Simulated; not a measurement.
# Timings for Cd4H14Te4: PBE, PBE0 and more

Cd4H14Te4 has 22 atoms, and is taken here with a charge of −1 and with spin multiplicity 2. A run at the PBE0-D4/def2-TZVP level (444 basis functions) needed 8.5 s, on one NVIDIA H100 GPU and 2 threads of an AMD EPYC 7R13 (Zen 3). Every run below took under ten seconds.

Neighbour distances include: Cd–Te 2.83 to 3.17 Å, Cd–Cd 3.05 to 3.19 Å, Te–H 1.68 to 1.70 Å, Cd–H 1.69 to 1.92 Å. No bond of normal length joins Cd4H12Te4 and H2, which come within 2.40 Å. Single points, run with an electronic-structure code. Settings: def2-TZVP (444 functions); unrestricted; no search from other starts; density fitting; core potential. Hardware for each run: one NVIDIA H100 GPU and 2 threads of an AMD EPYC 7R13 (Zen 3).

| Method | Energy (hartree) | Wall time | Notes |
| --- | --- | --- | --- |
| LDA | −1748.73232 | 6.5 s | started from an earlier run |
| PBE-D4 | −1751.55381 | 4.5 s | started from an earlier run |
| PBE0-D4 | −1751.58618 | 8.5 s |  |

No ratio to PBE-D4 is drawn for PBE0-D4, since the runs differ in settings. The highest filled level lies above zero in at least one run, where the extra charge is then held only by the finite basis.

The PBE0-D4 run was launched with `dft run in.yaml --threads 2 --pin off --events-out ev --progress --plain --max-ram 31744MiB --backend cuda --devices 0, --max-vram 18GiB`.

Each time is the wall time of a single run on a shared host, where other jobs can slow it. Other jobs may have used the GPU too. The program was a development build of December 2026, and later builds may differ in speed. Results belong to these settings; their convergence is not shown here.
